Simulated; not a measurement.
# C2H7FSi: results and run times by method

C2H7FSi has 11 atoms, and is taken here as neutral and with spin multiplicity 3, which need not be its ground state. A run at the PBE0-D4/def2-TZVP level (172 basis functions) needed 9.0 s, on 4 threads of an Arm Neoverse V1. Every run below took under a minute.

Neighbour distances: Si–F 1.65 Å, Si–C 1.88 Å, Si–H 1.51 Å, C–H 1.11 Å. Single points, run with an electronic-structure code. Settings: def2-TZVP (172 functions); unrestricted; no search from other starts. Hardware for each run: 4 threads of an Arm Neoverse V1.

| Method | Energy (hartree) | Wall time | Notes |
| --- | --- | --- | --- |
| PBE-D4 | −469.30263 | 3.2 s | started from an earlier run |
| r²SCAN-D4 | −469.53461 | 13 s | started from an earlier run |
| PBE0-D4 | −469.32999 | 9.0 s |  |

No ratio to PBE-D4 is drawn for r²SCAN-D4 or PBE0-D4, because of different settings or a start from an earlier run.

The PBE0-D4 run was launched with `dft run in.yaml --threads 4 --pin off --events-out ev --progress --plain --max-ram 3916MiB`.

Each time is the wall time of a single run on a shared host, where other jobs can slow it. The times of the program are those of a development build of December 2026. The results hold for the settings shown, and need not be converged.
